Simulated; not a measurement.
CLiSn2 at 3 levels of theory: results, times and hardware

CLiSn2 (SMILES [Li][Sn+]=[C]=[Sn]) has 4 atoms, and is taken here with a charge of +1 and with spin multiplicity 1. A run at the CCSD(T)/def2-TZVPP level (150 basis functions) needed 2.5 min, on 1 thread of an Arm Neoverse V1. Every run below took under five minutes.

Neighbour distances: Sn–C 1.96 to 2.04 Å, Li–Sn 2.73 Å. Single points, run with an electronic-structure code. Settings: core potential. Each one ran with 1 thread of an Arm Neoverse V1.

Method   Basis                       Energy (hartree)  Correlation energy (hartree)  HOMO–LUMO gap (eV)  Wall time  Notes
PBE0     def2-TZVPD (166 functions)  −473.91456        –                             3.32                9.0 s      also forces
CCSD(T)  def2-TZVPP (150 functions)  −472.59094        −0.81956                      –                   2.5 min    9 frozen orbitals

No ratio is drawn from the two times, since the runs differ in settings.

Another geometry was used too. Neighbour distances: Sn–C 1.97 to 2.05 Å, Li–Sn 2.79 Å. Single point, computed with an electronic-structure code. Settings: def2-SVP (75 functions); no search from other starts; core potential. r²SCAN-D4 took 2.5 s on 1 thread of an Arm Neoverse V1. Result: energy −474.04348 hartree.

The CCSD(T)/def2-TZVPP run was launched with:
    dft run input.yaml --threads 1 --pin off --max-ram 2610MiB --events-out events.jsonl --progress --plain --runs-dir runs

Times are wall-clock times, each measured once on a shared host, where other jobs can slow it. The program was a development build of December 2026, and later builds may differ in speed. Unless noted, its times include a search for a lower state from other starts. The results hold for the settings shown, and need not be converged.
